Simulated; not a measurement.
What MP2 and CCSD(T) cost for WNH3S2O

WNH3S2O has 8 atoms, and is taken here as neutral and with spin multiplicity 1. A run at the CCSD(T)/def2-SVP level (111 basis functions) needed 11 s, on 2 threads of an Intel Xeon 6975P-C (Granite Rapids). Every run below took under a minute.

Neighbour distances include: W–S 2.16 Å, W–O 2.18 Å, W–N 1.74 Å, O–H 0.97 Å. Single points, run with an electronic-structure code. Settings: core potential. Each one ran with 2 threads of an Intel Xeon 6975P-C (Granite Rapids).

Method   Basis                       Energy (hartree)  Correlation energy (hartree)  Wall time  Notes
MP2      def2-TZVPP (244 functions)  −994.01278        −1.33869                      5.1 s      12 frozen orbitals
CCSD(T)  def2-SVP (111 functions)    −993.24728        −1.04113                      11 s       12 frozen orbitals

No cost ratio is given, since the runs differ in settings.

The CCSD(T)/def2-SVP run was launched with:
    dft run input.yaml --threads 2 --pin off --max-ram 5220MiB --events-out events.jsonl --progress --plain --runs-dir runs

Times are wall-clock times, each measured once on a shared host, where other jobs can slow it. The times of the program are those of a development build of December 2026. Unless noted, its times include a search for a lower state from other starts. The results hold for the settings shown, and need not be converged.
